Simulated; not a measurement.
What HF and r²SCAN cost for CH4CaGeSi

CH4CaGeSi has 8 atoms, and is taken here as neutral and with spin multiplicity 1. A run at the r²SCAN-D4/def2-SVP level (108 basis functions) needed 3.3 s, on 2 threads of an Arm Neoverse V1. Every run below took under ten seconds.

Neighbour distances include: Ge–Si 2.41 Å, Ge–C 2.05 Å, Ca–Si 2.67 Å, Ca–C 3.12 Å. Single points, run with an electronic-structure code. Each run used 2 threads of an Arm Neoverse V1.

Method     Basis                     Energy (hartree)  Wall time  Notes
r²SCAN-D4  def2-SVP (108 functions)  −3083.91297       3.3 s      no search from other starts
HF         STO-3G (49 functions)     −3046.80179       0.30 s

No cost ratio is given, since the runs differ in settings.

The r²SCAN-D4/def2-SVP run was launched with:
    dft run input.yaml --threads 2 --pin off --max-ram 4350MiB --events-out events.jsonl --progress --plain --runs-dir runs

Each time is the wall time of a single run on a shared host, where other jobs can slow it. The times of the program are those of a development build of December 2026. Unless noted, its times include a search for a lower state from other starts. Results belong to these settings; their convergence is not shown here.
